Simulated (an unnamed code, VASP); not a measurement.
# Cd26PbO27: results and run times by method

The system is a supercell of composition Cd26PbO27. A run at the r²SCAN level (54 atoms, 3×3×3 k mesh) took 6.7 min in VASP, on one NVIDIA H100 GPU and 4 MPI ranks on an AMD EPYC 7R13 (Zen 3).

Cell: 54 atoms, edges of 9.968 Å, angles of 60°, 12.97 Å³ per atom. Single point with forces, stress and field gradients, run with VASP 6.6.1. Settings: plane waves to 580 eV with PAW (Cd, O, Pb_d); a 3×3×3 k mesh; no spin polarisation. r²SCAN took 6.7 min on one NVIDIA H100 GPU and 4 MPI ranks on an AMD EPYC 7R13 (Zen 3). Result: gap 0.56 eV, pressure 4.1 GPa, largest force 0.131 eV/Å.

The time of r²SCAN includes a first step with PBE, which took 2.9 min. A busy host probably lengthened the run of r²SCAN.

Starting cell: 54 atoms, edges of 9.968 Å, angles of 60°, 12.97 Å³ per atom. Its atoms' positions may differ from those above. Relaxation of the atoms, run with the unnamed code. Further output: populations and field gradients. Settings: plane waves to 420 eV with PAW; a 3×3×3 k mesh; no spin polarisation; PBE. Result: gap 0.45 eV.

Each step of the r²SCAN run was launched with `mpirun -np 4 vasp_std > vasp.out`.

Each time is the wall time of a single run on a shared host, where other jobs can slow it. Other jobs may have used the GPU too. Gaps lie between the cell's highest filled and lowest empty level on the k mesh. Results belong to these settings; their convergence is not shown here.
